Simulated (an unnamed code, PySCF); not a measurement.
What CCSD(T) cost for C6H15B

C6H15B (SMILES CCB(CC)CC) has 22 atoms, and is taken here as neutral and with spin multiplicity 1. A run at the CCSD(T)/def2-TZVPP level (427 basis functions) needed 27 s in the unnamed code, on one NVIDIA H100 GPU and 2 threads of an AMD EPYC 7R13 (Zen 3).

Neighbour distances: C–C 1.52 to 1.54 Å, B–C 1.57 Å, C–H 1.09 to 1.10 Å. Single points, run with the unnamed code. Each run used one NVIDIA H100 GPU and 2 threads of an AMD EPYC 7R13 (Zen 3).

Method     Basis                       Energy (hartree)  Correlation energy (hartree)  HOMO–LUMO gap (eV)  Dipole (D)  Wall time  Notes
LDA        def2-TZVPP (427 functions)  −260.05372        –                             5.05                –           7.5 s
revPBE-D4  def2-TZVPP (427 functions)  −262.58952        –                             5.32                –           5.5 s
B97M-V     def2-TZVPP (427 functions)  −262.64865        –                             5.96                –           8.0 s
r²SCAN-D4  def2-TZVPP (427 functions)  −262.45750        –                             5.88                0.11        7.5 s      also forces
BHLYP-D4   def2-TZVPP (427 functions)  −262.47656        –                             9.94                –           5.5 s
HSE06-D4   def2-TZVPP (427 functions)  −262.28497        –                             6.79                –           6.0 s
PBE0-D4    def2-TZVPP (427 functions)  −262.30375        –                             7.58                –           4.8 s
B2PLYP     def2-TZVPP (427 functions)  −262.36054        –                             –                   –           9.0 s      7 frozen orbitals
MP2        def2-QZVPP (849 functions)  −261.97882        −1.23555                      –                   –           16 s       7 frozen orbitals
RPA@PBE    def2-TZVPP (427 functions)  −262.66029        −1.99261                      –                   –           17 s       7 frozen orbitals
CCSD(T)    def2-TZVPP (427 functions)  −262.02463        −1.29378                      –                   –           27 s       7 frozen orbitals

No ratio to LDA/def2-TZVPP is drawn for the higher levels, because of different settings or a GPU on a shared host.

Another geometry was used too. Neighbour distances: C–C 1.52 to 1.54 Å, B–C 1.57 Å, C–H 1.09 to 1.11 Å. Single points, run with PySCF 2.14.0. Settings: def2-SVP (173 functions).

Method  Energy (hartree)  HOMO–LUMO gap (eV)  Dipole (D)  Hardware                                                Notes
PBE     −261.93961        5.33                0.10        1 thread, AMD EPYC (Zen 3)
r²SCAN  −262.16110        5.99                0.09        1 thread, Intel Xeon at 2.5 GHz (Skylake/Cascade Lake)
PBE0    −262.00909        7.71                0.09        1 thread, Intel Xeon at 2.5 GHz (Skylake/Cascade Lake)
B2PLYP  −262.00682        –                   –           1 thread, Intel Xeon at 2.5 GHz (Skylake/Cascade Lake)  7 frozen orbitals

The CCSD(T)/def2-TZVPP run was launched with:
    dft run in.yaml --threads 2 --pin off --events-out ev --progress --plain --max-ram 32768MiB --backend cuda --devices 0, --max-vram 18GiB

Each time is the wall time of a single run on a shared host, where other jobs can slow it. Other jobs may have used the GPU too. The times of the unnamed code are those of a development build of December 2026. Unless noted, its times include a search for a lower state from other starts. Results belong to these settings; their convergence is not shown here.
